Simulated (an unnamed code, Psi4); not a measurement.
# What CCSD(T) cost for CH7SbSi

CH7SbSi (SMILES [CH3][SbH][SiH3]) has 10 atoms, and is taken here as neutral and with spin multiplicity 1. A run at the CCSD(T)/def2-TZVPP level (221 basis functions) needed 77 s in the unnamed code, on 4 threads of an Arm Neoverse V2.

Neighbour distances include: Si–Sb 2.57 Å, C–Sb 2.17 Å, Sb–H 1.71 Å, Si–H 1.49 Å. Single points, run with the unnamed code. Settings: core potential. Each run used 4 threads of an Arm Neoverse V2.

| Method | Basis | Energy (hartree) | Correlation energy (hartree) | HOMO–LUMO gap (eV) | Dipole (D) | Wall time | Notes |
| --- | --- | --- | --- | --- | --- | --- | --- |
| BLYP-D4 | def2-TZVPP (221 functions) | −572.00626 | – | 4.67 | – | 1.4 s |  |
| revPBE-D4 | def2-TZVPP (221 functions) | −572.07411 | – | 4.75 | – | 1.4 s |  |
| B97M-V | def2-TZVPP (221 functions) | −572.00345 | – | 5.00 | – | 7.5 s |  |
| r²SCAN-D4 | def2-TZVPP (221 functions) | −572.11878 | – | 5.20 | 0.82 | 3.1 s | also forces |
| HSE06-D4 | def2-TZVPP (221 functions) | −571.90231 | – | 5.66 | – | 2.2 s |  |
| PBE0-D4 | def2-TZVPP (221 functions) | −571.91438 | – | 6.41 | – | 2.0 s |  |
| r²SCANh-D4 | def2-TZVPP (221 functions) | −572.10374 | – | 5.81 | – | 3.4 s |  |
| PBE-QIDH | def2-TZVPP (221 functions) | −571.61761 | – | – | – | 3.8 s | 10 frozen orbitals |
| MP2 | def2-QZVPP (419 functions) | −571.09617 | −0.93095 | – | – | 13 s | 10 frozen orbitals |
| RPA@PBE | def2-TZVPP (221 functions) | −571.20079 | −1.09325 | – | – | 3.7 s | 10 frozen orbitals |
| CCSD(T) | def2-TZVPP (221 functions) | −570.88123 | −0.72894 | – | – | 77 s | 10 frozen orbitals |

On like hardware and at like settings, PBE-QIDH/def2-TZVPP took about 2.6 times as long as BLYP-D4/def2-TZVPP, RPA@PBE/def2-TZVPP about 2.6 times and CCSD(T)/def2-TZVPP about 53 times. No ratio to BLYP-D4/def2-TZVPP is drawn for r²SCAN-D4/def2-TZVPP or MP2/def2-QZVPP, since the runs differ in settings.

Neighbour distances include: Si–Sb 2.57 Å, C–Sb 2.17 Å, Sb–H 1.71 Å, Si–H 1.49 Å. Single points, computed with Psi4 1.11. Settings: density fitting; core potential. Each one ran with 2 threads of an Intel Xeon 6975P-C (Granite Rapids).

| Method | Basis | Energy (hartree) | Correlation energy (hartree) | HOMO–LUMO gap (eV) | Dipole (D) | Notes |
| --- | --- | --- | --- | --- | --- | --- |
| PBE-D4 | def2-TZVPP (221 functions) | −571.86254 | – | 4.72 | 0.82 |  |
| r²SCAN-D4 | def2-TZVPP (221 functions) | −572.11913 | – | 5.20 | 0.82 |  |
| ωB97M-V | def2-TZVPP (221 functions) | −571.97379 | – | 9.99 | 0.72 |  |
| MP2 | def2-QZVPP (419 functions) | −571.09585 | −0.93070 | – | – | 10 frozen orbitals; density fitting for correlation |
| CCSD(T) | def2-TZVPP (221 functions) | −570.88151 | −0.72927 | – | – | 10 frozen orbitals; density fitting for correlation |

No ratio to PBE-D4/def2-TZVPP is drawn for the higher levels, since the runs differ in settings.

The CCSD(T)/def2-TZVPP (unnamed code) run was launched with `dft run in.yaml --threads 4 --pin off --events-out ev --progress --plain --max-ram 10444MiB`.

Each time is the wall time of a single run on a host shared with other jobs, which makes it rough. The times of the unnamed code are those of a development build of December 2026. Unless noted, its times include a search for a lower state from other starts. Results belong to these settings; their convergence is not shown here.
